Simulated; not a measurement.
# Timings for Lu3AlAs4: PBE and r²SCAN

The system is a crystal of composition Lu3AlAs4. A run at the r²SCAN level (8 atoms, 8×8×4 k mesh) finished in 1.8 min, on 1 thread of an Arm Neoverse V1.

Cell: 8 atoms, space group P4/mmm, edges of 3.976, 3.976 and 11.297 Å, angles of 90°, 22.33 Å³ per atom. Single points with forces and stress, run with an electronic-structure code. Settings: no spin polarisation. Hardware for each run: 1 thread of an Arm Neoverse V1.
- PBE (plane waves to 420 eV with PAW; 6×6×2 mesh): 27 s; no gap, pressure 0.0 GPa, largest force 0.006 eV/Å
- r²SCAN (plane waves to 500 eV with PAW; 8×8×4 mesh): 1.8 min; no gap, pressure −1.2 GPa, largest force 0.103 eV/Å

No cost ratio is given, since the runs differ in settings.

The r²SCAN run was launched with `dft run input.yaml --threads 1 --pin off --max-ram 2560MiB --backend cpu --events-out ev --progress --plain --runs-dir out`.

Times are wall-clock times, each measured once on a shared host, where other jobs can slow it. The program was a development build of December 2026, and later builds may differ in speed. The results hold for the settings shown, and need not be converged.
